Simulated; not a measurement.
The cost of calculations on Mg63ZrO64

The system is a supercell of composition Mg63ZrO64. A run at the HSE06 level (128 atoms, 1×1×1 k mesh) finished in 58 s, on one NVIDIA H100 GPU and 4 threads of an AMD EPYC 7R13 (Zen 3), building on an earlier run. Every run below took under a minute.

Cell: 128 atoms, edges of 12.033 Å, angles of 60°, 9.63 Å³ per atom. Single points with forces, run with an electronic-structure code. Settings: a 1×1×1 k mesh; spin-polarised; total moment held. Hardware for each run: one NVIDIA H100 GPU and 4 threads of an AMD EPYC 7R13 (Zen 3).

Method  Basis                         Gap (eV)  Largest force (eV/Å)  Net moment (μB)  Wall time  Notes
PBE     PAW (an earlier set), 420 eV  0.05      0.004                 2.00             2.9 s      started from an earlier run
r²SCAN  PAW (an earlier set), 500 eV  0.06      0.049                 2.00             4.4 s
HSE06   PAW (an earlier set), 420 eV  0.24      0.112                 2.00             58 s       started from an earlier run; also populations, field gradients and analysis of states

No ratio to PBE is drawn for r²SCAN or HSE06, since the runs differ in settings. From PBE to HSE06 the gap goes from 0.05 to 0.24 eV. At one k point in this cell, the results of HSE06 may be off.

Each time is the wall time of a single run on a shared host, where other jobs can slow it. Other jobs may have used the GPU too. The times of the program are those of a development build of December 2026. With spin, its times can include a search for a lower state. Gaps lie between the cell's highest filled and lowest empty level on the k mesh. The results hold for the settings shown, and need not be converged.
